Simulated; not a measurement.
# What r²SCAN and CCSD(T) cost for C2H5AlO

C2H5AlO (SMILES [CH2][CH2][Al+][OH]) has 9 atoms, and is taken here with a charge of +1 and with spin multiplicity 2. A run at the CCSD(T)/def2-SVP level (85 basis functions) finished in 10 s, on 2 threads of an Arm Neoverse V1. Every run below took under a minute.

Neighbour distances include: Al–O 1.66 Å, Al–C 2.18 Å, C–C 1.37 Å, O–H 0.96 Å. Single points, computed with an electronic-structure code. Settings: unrestricted. Each one ran with 2 threads of an Arm Neoverse V1.
- PBE0 (def2-TZVPD, 202 functions; also forces): 8.7 s; energy −396.38461 hartree
- MP2 (def2-TZVPP, 205 functions; 8 frozen orbitals): 5.7 s; energy −395.87929 hartree, correlation energy −0.60616 hartree
- CCSD(T) (def2-SVP, 85 functions; 8 frozen orbitals): 10 s; energy −395.54280 hartree, correlation energy −0.54284 hartree

No ratio to PBE0/def2-TZVPD is drawn for MP2/def2-TZVPP or CCSD(T)/def2-SVP, since the runs differ in settings.

Another geometry was used too. Neighbour distances include: Al–O 1.62 Å, Al–C 2.29 Å, C–C 1.37 Å, O–H 0.96 Å. Single point, computed with an electronic-structure code. Settings: def2-SVP (85 functions); unrestricted; no search from other starts. r²SCAN-D4 took 2.4 s on 2 threads of an Arm Neoverse V1. Result: energy −396.28338 hartree.

The CCSD(T)/def2-SVP run was launched with `dft run input.yaml --threads 2 --pin off --max-ram 4350MiB --events-out events.jsonl --progress --plain --runs-dir runs`.

Each time is the wall time of a single run on a host shared with other jobs, which makes it rough. The times of the program are those of a development build of December 2026. Unless noted, its times include a search for a lower state from other starts. Results belong to these settings; their convergence is not shown here.
